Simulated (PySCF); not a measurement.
# What PBE and B3LYP cost for C3H5BrFGa

C3H5BrFGa (SMILES C=[C](Br)[Ga]([CH3])[F]) has 11 atoms, and is taken here as neutral and with spin multiplicity 1. An NMR calculation at the B3LYP/pcSseg-1 level (175 basis functions) needed 24 s in PySCF, on 1 thread of an Arm Neoverse V1. Every run below took under a minute.

Neighbour distances include: C–Br 1.91 Å, Ga–F 1.77 Å, Ga–C 1.94 to 1.95 Å, C–C 1.34 Å. NMR calculations, run with PySCF 2.14.0 (with in-house routines). Settings: pcSseg-1 (175 functions); density fitting. Each run used 1 thread of an Arm Neoverse V1.
- B97-D: 32 s; mean C shielding 84.4 ppm, mean H shielding 28.51 ppm, HOMO–LUMO gap 4.02 eV
- PBE: 32 s; mean C shielding 82.8 ppm, mean H shielding 28.28 ppm, HOMO–LUMO gap 3.97 eV
- B3LYP: 24 s; mean C shielding 80.5 ppm, mean H shielding 28.48 ppm, HOMO–LUMO gap 5.46 eV
- PBE0: 24 s; mean C shielding 86.8 ppm, mean H shielding 28.32 ppm, HOMO–LUMO gap 5.95 eV
- WP04: 23 s; mean C shielding 72.9 ppm, mean H shielding 28.70 ppm, HOMO–LUMO gap 5.13 eV

With matching settings and hardware, PBE0 took about 0.74 times as long as PBE. A ratio under one can come from fewer iterations or a quieter host.

Each time is the wall time of a single run on a host shared with other jobs, which makes it rough. The results hold for the settings shown, and need not be converged.
